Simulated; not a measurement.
# Mg6N3 at 2 levels of theory: results, times and hardware

Mg6N3 has 9 atoms, and is taken here with a charge of −1 and with spin multiplicity 1. A run at the PBE0-D4/def2-TZVPD level (321 basis functions) took 13 s, on one NVIDIA H100 GPU and 2 threads of an AMD EPYC 7R13 (Zen 3), building on an earlier run. Every run below took under a minute.

Neighbour distances: Mg–Mg 2.62 to 2.89 Å, Mg–N 1.99 to 2.24 Å. Single points, computed with an electronic-structure code. Settings: def2-TZVPD (321 functions); no search from other starts; started from an earlier run. Each one ran with one NVIDIA H100 GPU and 2 threads of an AMD EPYC 7R13 (Zen 3).

| Method | Energy (hartree) | HOMO–LUMO gap (eV) | Wall time |
| --- | --- | --- | --- |
| PBE-D4 | −1364.00888 | 0.44 | 15 s |
| PBE0-D4 | −1364.07861 | 1.39 | 13 s |

No ratio is drawn from the two times, because of a start from an earlier run. The highest filled level lies above zero in at least one run, where the extra charge is then held only by the finite basis.

The PBE0-D4 run was launched with `dft run in.yaml --threads 2 --pin off --events-out ev --progress --plain --max-ram 32768MiB --backend cuda --devices 0, --max-vram 18GiB`.

Each time is the wall time of a single run on a shared host, where other jobs can slow it. Other jobs may have used the GPU too. The times of the program are those of a development build of December 2026. Results belong to these settings; their convergence is not shown here.
